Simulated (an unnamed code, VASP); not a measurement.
# How long does r²SCAN take for Ca3BiP?

The system is a crystal of composition Ca3BiP. A relaxation of cell and atoms at the r²SCAN+rVV10 level (10 atoms, 6×6×4 k mesh) took 2.0 min in the unnamed code, on 4 threads of an Arm Neoverse V2.

Starting cell: 10 atoms, space group P6_3/mmc, edges of 7.410, 7.410 and 6.131 Å, angles of 90°, 90° and 120°, 29.15 Å³ per atom. Relaxation of cell and atoms, computed with the unnamed code. Further output: fields on a grid. Settings: plane waves to 500 eV with PAW; a 6×6×4 k mesh; no spin polarisation. r²SCAN+rVV10 took 2.0 min on 4 threads of an Arm Neoverse V2. Result: relaxed volume 29.85 Å³/atom, no gap.

The cell is the same as at the start above. Single point with forces, stress and fields on a grid, computed with VASP 6.6.1. Settings: plane waves to 500 eV with PAW (Bi_d, Ca_sv, P); a 6×6×4 k mesh; no spin polarisation; PBEsol. Result: no gap, pressure 0.1 GPa, largest force 0.033 eV/Å.

The r²SCAN+rVV10 run was launched with `dft run input.yaml --threads 4 --pin off --max-ram 4608MiB --backend cpu --events-out ev --progress --plain --runs-dir out`.

Each time is the wall time of a single run on a host shared with other jobs, which makes it rough. The unnamed code was a development build of December 2026, and later builds may differ in speed. The results hold for the settings shown, and need not be converged.
